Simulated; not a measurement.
# How long does PBE0 take for C10H10RuS2?

C10H10RuS2 has 23 atoms, and is taken here with a charge of −1 and with spin multiplicity 2. A run at the PBE0-D4/def2-SVP level (257 basis functions) took 53 s, on 4 threads of an Arm Neoverse V1. Every run below took under a minute.

Neighbour distances include: Ru–C 2.17 to 2.18 Å, C–S 1.77 Å, C–C 1.43 to 1.44 Å, S–H 1.35 Å. Single points, computed with an electronic-structure code. Settings: def2-SVP (257 functions); unrestricted; no search from other starts; core potential. Each one ran with 4 threads of an Arm Neoverse V1.

| Method | Energy (hartree) | Wall time | Notes |
| --- | --- | --- | --- |
| PBE-D4 | −1277.07795 | 21 s | started from an earlier run |
| r²SCAN-D4 | −1277.62185 | 42 s | started from an earlier run |
| PBE0-D4 | −1277.12667 | 53 s |  |

No ratio to PBE-D4 is drawn for r²SCAN-D4 or PBE0-D4, because of different settings or a start from an earlier run. The highest filled level lies above zero in at least one run, where the extra charge is then held only by the finite basis.

The PBE0-D4 run was launched with `dft run in.yaml --threads 4 --pin off --events-out ev --progress --plain --max-ram 6963MiB`.

Each time is the wall time of a single run on a shared host, where other jobs can slow it. The program was a development build of December 2026, and later builds may differ in speed. The results hold for the settings shown, and need not be converged.
